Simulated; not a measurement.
# The cost of calculations on Cu4Te2

Cu4Te2 has 6 atoms, and is taken here as neutral and with spin multiplicity 1. A run at the MP2/def2-TZVP level (280 basis functions) needed 23 s, on 4 threads of an Arm Neoverse V2, building on an earlier run. Every run below took under a minute.

Neighbour distances: Cu–Te 2.67 Å, Cu–Cu 2.33 to 3.29 Å. Single points, computed with an electronic-structure code. Settings: def2-TZVP (280 functions); no search from other starts; core potential; started from an earlier run. Each run used 4 threads of an Arm Neoverse V2.

| Method | Energy (hartree) | Correlation energy (hartree) | HOMO–LUMO gap (eV) | Wall time | Notes |
| --- | --- | --- | --- | --- | --- |
| LDA | −7086.64277 | – | 1.37 | 5.5 s |  |
| PBE-D4 | −7097.44094 | – | 1.36 | 11 s | also forces |
| r²SCAN-D4 | −7098.56462 | – | 1.64 | 21 s |  |
| PBE0-D4 | −7097.44503 | – | 3.10 | 24 s |  |
| PBE-QIDH | −7095.96732 | – | – | 35 s | 44 frozen orbitals |
| MP2 | −7092.60827 | −2.68874 | – | 23 s | 44 frozen orbitals |

No ratio to PBE-D4 is drawn for the higher levels, since the runs differ in settings.

The MP2 run was launched with `dft run in.yaml --threads 4 --pin off --events-out ev --progress --plain --max-ram 4787MiB`.

Times are wall-clock times, each measured once on a shared host, where other jobs can slow it. The program was a development build of December 2026, and later builds may differ in speed. The results hold for the settings shown, and need not be converged.
